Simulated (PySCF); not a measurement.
What LC-ωPBE and PBE0 cost for C6H8

C6H8 (SMILES C1=C(C2CC2)C1) has 14 atoms, and is taken here as neutral and with spin multiplicity 1. A TDDFT calculation at the PBE0/def2-SVPD level (184 basis functions) needed 22 s in PySCF, on 1 thread of an Arm Neoverse V1. Every run below took under a minute.

Neighbour distances: C–C 1.30 to 1.51 Å, C–H 1.06 to 1.09 Å. TDDFT calculations with polarisability, computed with PySCF 2.14.0 (with in-house routines). Settings: density fitting. Each one ran with 1 thread of an Arm Neoverse V1.

Method   Basis                      Lowest singlet excitation (eV)  HOMO–LUMO gap (eV)  Wall time  Notes
LC-ωPBE  3-21G (70 functions)       6.94                            12.27               9.3 s      6 singlets and 5 triplets
PBE0     def2-SVPD (184 functions)  6.15                            6.91                22 s       6 singlets and 2 triplets

No ratio is drawn from the two times, since the runs differ in settings.

Each time is the wall time of a single run on a host shared with other jobs, which makes it rough. The results hold for the settings shown, and need not be converged.
